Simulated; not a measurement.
# How long does B3LYP take for C10H2F12O5Ti?

C10H2F12O5Ti has 30 atoms, and is taken here with a charge of −1 and with spin multiplicity 2. A run at the B3LYP-D4/def2-TZVP level (894 basis functions) finished in 16 s, on one NVIDIA H100 GPU and 2 threads of an AMD EPYC 7R13 (Zen 3), building on an earlier run. Every run below took under five minutes.

Neighbour distances include: Ti–O 1.59 to 2.02 Å, C–F 1.33 to 1.34 Å, C–O 1.26 Å, C–C 1.40 to 1.53 Å. Single points, computed with an electronic-structure code. Settings: def2-TZVP (894 functions); unrestricted; no search from other starts; density fitting. Each run used one NVIDIA H100 GPU and 2 threads of an AMD EPYC 7R13 (Zen 3).
- PBE-D4 (started from an earlier run): 13 s; energy −2805.04441 hartree
- B3LYP-D4 (started from an earlier run): 16 s; energy −2807.20350 hartree
- PBE0-D4: 16 s; energy −2805.00895 hartree

No ratio to PBE-D4 is drawn for B3LYP-D4 or PBE0-D4, because of different settings or a start from an earlier run.

The starting geometry is the same as above. Geometry optimisation, run with an electronic-structure code. Settings: def2-SVP (419 functions); unrestricted; no search from other starts; density fitting. r²SCAN-D4 took 1.8 min on one NVIDIA H100 GPU and 2 threads of an AMD EPYC 7R13 (Zen 3). Result: energy −2803.85583 hartree.

The B3LYP-D4/def2-TZVP run was launched with `dft run in.yaml --threads 2 --pin off --events-out ev --progress --plain --max-ram 32768MiB --backend cuda --devices 0, --max-vram 18GiB`.

Times are wall-clock times, each measured once on a shared host, where other jobs can slow it. Other jobs may have used the GPU too. The times of the program are those of a development build of December 2026. Results belong to these settings; their convergence is not shown here.
